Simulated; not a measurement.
What PBE and r²SCAN cost for BeTiO3

The system is a crystal of composition BeTiO3. A relaxation of cell and atoms at the r²SCAN level (5 atoms, 10×10×10 k mesh) finished in 12 s, on 2 threads of a virtual AMD Turin (Zen 5). Every run below took under a minute.

Starting cell: 5 atoms, space group Pm-3m, edges of 3.775 Å, angles of 90°, 10.76 Å³ per atom. Relaxation of cell and atoms, computed with an electronic-structure code. Settings: plane waves to 500 eV with PAW; a 10×10×10 k mesh; no spin polarisation. r²SCAN took 12 s on 2 threads of a virtual AMD Turin (Zen 5). Result: relaxed volume 10.78 Å³/atom, gap 0.32 eV.

Starting cell: 5 atoms, space group Pm-3m, edges of 3.461 Å, angles of 90°, 8.29 Å³ per atom. Relaxation of cell and atoms, run with an electronic-structure code. Settings: plane waves to 420 eV with PAW; a 6×6×6 k mesh; no spin polarisation. PBE took 7.6 s on 2 threads of an AMD EPYC 7R43 (Zen 3). Result: relaxed volume 10.99 Å³/atom, no gap.

The r²SCAN run was launched with:
    dft run input.yaml --threads 2 --pin off --max-ram 5120MiB --backend cpu --events-out ev --progress --plain --runs-dir out

Each time is the wall time of a single run on a host shared with other jobs, which makes it rough. The times of the program are those of a development build of December 2026. Gaps are read on the k mesh, which can miss the band edges. The results hold for the settings shown, and need not be converged.
